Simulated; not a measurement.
# Li2Al at 2 levels of theory: results, times and hardware

The system is a crystal of composition Li2Al. A relaxation of cell and atoms at the r²SCAN level (3 atoms, 20×20×20 k mesh) finished in 7.5 min, on 1 thread of an Arm Neoverse V1. Every run below took under ten minutes.

Starting cell: 3 atoms, space group I4/mmm, edges of 4.815 Å, angles of 138.6°, 138.6° and 59.9°, 16.09 Å³ per atom. Relaxations of cell and atoms, computed with an electronic-structure code. Settings: a 20×20×20 k mesh; no spin polarisation.
- PBE (plane waves to 420 eV with PAW): 2.2 min on 1 thread of an Intel Xeon Platinum 8581C (Emerald Rapids); relaxed volume 16.03 Å³/atom, no gap
- r²SCAN (plane waves to 500 eV with PAW): 7.5 min on 1 thread of an Arm Neoverse V1; relaxed volume 16.05 Å³/atom, no gap

No cost ratio is given, since the runs differ in hardware and settings.

The r²SCAN run was launched with `dft run input.yaml --threads 1 --pin off --max-ram 3072MiB --backend cpu --events-out ev --progress --plain --runs-dir out`.

Each time is the wall time of a single run on a host shared with other jobs, which makes it rough. The program was a development build of December 2026, and later builds may differ in speed. Results belong to these settings; their convergence is not shown here.
